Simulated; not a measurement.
# C2H9O2ScSi at 11 levels of theory: results, times and hardware

C2H9O2ScSi (SMILES C[O][Sc]([CH3])[O][SiH3]) has 15 atoms, and is taken here as neutral and with spin multiplicity 1. A run at the CCSD(T)/def2-TZVPP level (356 basis functions) took 27 s, on one NVIDIA H100 GPU and 2 threads of an AMD EPYC 7R13 (Zen 3). Every run below took under a minute.

Neighbour distances include: Sc–O 1.86 to 1.90 Å, Sc–C 2.20 Å, Si–O 1.63 Å, C–O 1.39 Å. Single points, run with an electronic-structure code. Each run used one NVIDIA H100 GPU and 2 threads of an AMD EPYC 7R13 (Zen 3).

| Method | Basis | Energy (hartree) | Correlation energy (hartree) | HOMO–LUMO gap (eV) | Dipole (D) | Wall time | Notes |
| --- | --- | --- | --- | --- | --- | --- | --- |
| LDA | def2-TZVPP (356 functions) | −1277.57192 | – | 2.72 | – | 7.5 s |  |
| BLYP-D4 | def2-TZVPP (356 functions) | −1282.50076 | – | 2.62 | – | 9.1 s |  |
| B97M-V | def2-TZVPP (356 functions) | −1282.22277 | – | 3.23 | – | 13 s |  |
| r²SCAN-D4 | def2-TZVPP (356 functions) | −1282.35372 | – | 3.37 | 1.89 | 10 s | also forces |
| HSE06-D4 | def2-TZVPP (356 functions) | −1281.93532 | – | 4.28 | – | 8.5 s |  |
| PBE0-D4 | def2-TZVPP (356 functions) | −1281.96310 | – | 5.06 | – | 9.6 s |  |
| ωB97X-V | def2-TZVPP (356 functions) | −1282.30679 | – | 9.38 | – | 13 s |  |
| PBE-QIDH | def2-TZVPP (356 functions) | −1281.73384 | – | – | – | 12 s | 14 frozen orbitals |
| MP2 | def2-QZVPP (661 functions) | −1281.08262 | −1.36888 | – | – | 19 s | 14 frozen orbitals |
| RPA@PBE | def2-TZVPP (356 functions) | −1281.63291 | −2.06343 | – | – | 8.0 s | 14 frozen orbitals |
| CCSD(T) | def2-TZVPP (356 functions) | −1281.04238 | −1.36318 | – | – | 27 s | 14 frozen orbitals |

No ratio to LDA/def2-TZVPP is drawn for the higher levels, because of different settings or a GPU on a shared host. A busy host probably lengthened several of these runs.

The CCSD(T)/def2-TZVPP run was launched with `dft run in.yaml --threads 2 --pin off --events-out ev --progress --plain --max-ram 22528MiB --backend cuda --devices 0, --max-vram 18GiB`.

Each time is the wall time of a single run on a shared host, where other jobs can slow it. Other jobs may have used the GPU too. The times of the program are those of a development build of December 2026. Unless noted, its times include a search for a lower state from other starts. Results belong to these settings; their convergence is not shown here.
